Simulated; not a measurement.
# CBF2Ga: results and run times by method

CBF2Ga has 5 atoms, and is taken here as neutral and with spin multiplicity 1. A run at the r²SCAN-D4/def2-SVP level (88 basis functions) needed 2.4 s, on 1 thread of an Arm Neoverse V1. Every run below took under ten seconds.

Neighbour distances include: Ga–C 2.24 Å, Ga–B 2.57 Å, C–F 1.36 Å, B–F 1.37 Å. Single points, run with an electronic-structure code. Each run used 1 thread of an Arm Neoverse V1.
- r²SCAN-D4 (def2-SVP, 88 functions; no search from other starts): 2.4 s; energy −2186.85191 hartree
- HF (STO-3G, 38 functions): 1.5 s; energy −2158.58774 hartree

No ratio is drawn from the two times, since the runs differ in settings.

The r²SCAN-D4/def2-SVP run was launched with `dft run input.yaml --threads 1 --pin off --max-ram 2610MiB --events-out events.jsonl --progress --plain --runs-dir runs`.

Times are wall-clock times, each measured once on a shared host, where other jobs can slow it. The times of the program are those of a development build of December 2026. Unless noted, its times include a search for a lower state from other starts. The results hold for the settings shown, and need not be converged.
